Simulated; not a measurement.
# C6H5F3: results and run times by method

C6H5F3 (SMILES FC(F)(F)C1=CC=CC1) has 14 atoms, and is taken here as neutral and with spin multiplicity 1. A run at the CCSD(T)/def2-SVP level (151 basis functions) needed 58 s, on 4 threads of an Arm Neoverse V1. Every run below took under a minute.

Neighbour distances: C–F 1.35 to 1.36 Å, C–C 1.36 to 1.50 Å, C–H 1.10 to 1.11 Å. Single points, computed with an electronic-structure code. Hardware for each run: 4 threads of an Arm Neoverse V1.

| Method | Basis | Energy (hartree) | Correlation energy (hartree) | HOMO–LUMO gap (eV) | Dipole (D) | Wall time | Notes |
| --- | --- | --- | --- | --- | --- | --- | --- |
| PBE0 | def2-SVPD (229 functions) | −530.23528 | – | 5.57 | 2.94 | 7.8 s | also forces |
| MP2 | def2-TZVPP (349 functions) | −530.32087 | −1.69455 | – | – | 13 s | 9 frozen orbitals |
| CCSD(T) | def2-SVP (151 functions) | −529.42770 | −1.42625 | – | – | 58 s | 9 frozen orbitals |

No ratio to PBE0/def2-SVPD is drawn for MP2/def2-TZVPP or CCSD(T)/def2-SVP, since the runs differ in settings.

Another geometry was used too. Neighbour distances: C–F 1.34 to 1.35 Å, C–C 1.34 to 1.50 Å, C–H 1.07 to 1.09 Å. Single point, computed with an electronic-structure code. Settings: def2-SVP (151 functions); no search from other starts. r²SCAN-D4 took 4.8 s on 2 threads of an Intel Xeon at 2.5 GHz (Skylake/Cascade Lake). Result: energy −530.49853 hartree, HOMO–LUMO gap 4.07 eV.

The CCSD(T)/def2-SVP run was launched with `dft run input.yaml --threads 4 --pin off --max-ram 7830MiB --events-out events.jsonl --progress --plain --runs-dir runs`.

Times are wall-clock times, each measured once on a shared host, where other jobs can slow it. The times of the program are those of a development build of December 2026. Unless noted, its times include a search for a lower state from other starts. Results belong to these settings; their convergence is not shown here.
